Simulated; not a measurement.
# C3H5Cl2Ga: results and run times by method

C3H5Cl2Ga (SMILES C=C[CH2][Ga]([Cl])[Cl]) has 11 atoms, and is taken here as neutral and with spin multiplicity 1. A run at the CCSD(T)/def2-TZVPP level (295 basis functions) finished in 8.0 min, on 4 threads of an Arm Neoverse V2.

Neighbour distances: Ga–Cl 2.14 Å, Ga–C 1.96 Å, C–C 1.33 to 1.50 Å, C–H 1.08 to 1.10 Å. Single points, computed with an electronic-structure code. Hardware for each run: 4 threads of an Arm Neoverse V2.

| Method | Basis | Energy (hartree) | Correlation energy (hartree) | HOMO–LUMO gap (eV) | Dipole (D) | Wall time | Notes |
| --- | --- | --- | --- | --- | --- | --- | --- |
| LDA | def2-TZVPP (295 functions) | −2955.64545 | – | 4.68 | – | 1.9 s |  |
| BLYP-D4 | def2-TZVPP (295 functions) | −2962.77428 | – | 4.77 | – | 3.1 s |  |
| B97M-V | def2-TZVPP (295 functions) | −2962.14802 | – | 5.15 | – | 15 s |  |
| r²SCAN-D4 | def2-TZVPP (295 functions) | −2962.61068 | – | 5.28 | 3.08 | 7.5 s | also forces |
| HSE06-D4 | def2-TZVPP (295 functions) | −2962.03595 | – | 6.01 | – | 6.5 s |  |
| PBE0-D4 | def2-TZVPP (295 functions) | −2962.05930 | – | 6.78 | – | 6.5 s |  |
| r²SCANh-D4 | def2-TZVPP (295 functions) | −2962.59297 | – | 6.00 | – | 9.5 s |  |
| PBE-QIDH | def2-TZVPP (295 functions) | −2961.53087 | – | – | – | 9.0 s | 22 frozen orbitals |
| MP2 | def2-QZVPP (550 functions) | −2960.41462 | −1.40684 | – | – | 37 s | 22 frozen orbitals |
| RPA@PBE | def2-TZVPP (295 functions) | −2960.61711 | −1.76126 | – | – | 7.5 s | 22 frozen orbitals |
| CCSD(T) | def2-TZVPP (295 functions) | −2960.12822 | −1.19065 | – | – | 8.0 min | 22 frozen orbitals |

On like hardware and at like settings, PBE-QIDH/def2-TZVPP took about 4.7 times as long as LDA/def2-TZVPP, RPA@PBE/def2-TZVPP about 4.0 times and CCSD(T)/def2-TZVPP about 250 times. No ratio to LDA/def2-TZVPP is drawn for r²SCAN-D4/def2-TZVPP or MP2/def2-QZVPP, since the runs differ in settings.

The CCSD(T)/def2-TZVPP run was launched with `dft run in.yaml --threads 4 --pin off --events-out ev --progress --plain --max-ram 11315MiB`.

Times are wall-clock times, each measured once on a shared host, where other jobs can slow it. The times of the program are those of a development build of December 2026. Unless noted, its times include a search for a lower state from other starts. Results belong to these settings; their convergence is not shown here.
